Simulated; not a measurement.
# What r²SCAN and HSE06 cost for B12P12H

The system is a supercell of composition B12P12H with a charge of −1 per cell. A run at the HSE06 level (25 atoms, 1×1×1 shifted k mesh) finished in 4.0 s, on one NVIDIA H100 GPU and 4 threads of an AMD EPYC 7R13 (Zen 3).

Cell: 25 atoms, edges of 6.393, 6.393 and 9.589 Å, angles of 60°, 11.08 Å³ per atom. Single points with forces, populations and analysis of states, computed with an electronic-structure code. Settings: a 1×1×1 shifted k mesh; no spin polarisation; symmetry off.
- r²SCAN (plane waves to 500 eV with PAW): 6.5 s on 4 threads of an AMD EPYC 7R13 (Zen 3); gap 1.11 eV, largest force 0.426 eV/Å
- HSE06 (plane waves to 420 eV with PAW): 4.0 s on one NVIDIA H100 GPU and 4 threads of an AMD EPYC 7R13 (Zen 3); largest force 0.391 eV/Å

No ratio is drawn from the two times, since the runs differ in hardware and settings. At one k point in this cell, the results of HSE06 may be off.

The HSE06 run was launched with `dft run in.yaml --threads 4 --pin off --max-ram 42750MiB --runs-dir r --events-out ev --progress --plain --backend cuda --devices 0, --max-vram 37GiB`.

Each time is the wall time of a single run on a host shared with other jobs, which makes it rough. Other jobs may have used the GPU too. The times of the program are those of a development build of December 2026. Gaps lie between the cell's highest filled and lowest empty level on the k mesh. The 1×1×1 mesh is coarse, and a denser one would cost more. The results hold for the settings shown, and need not be converged.
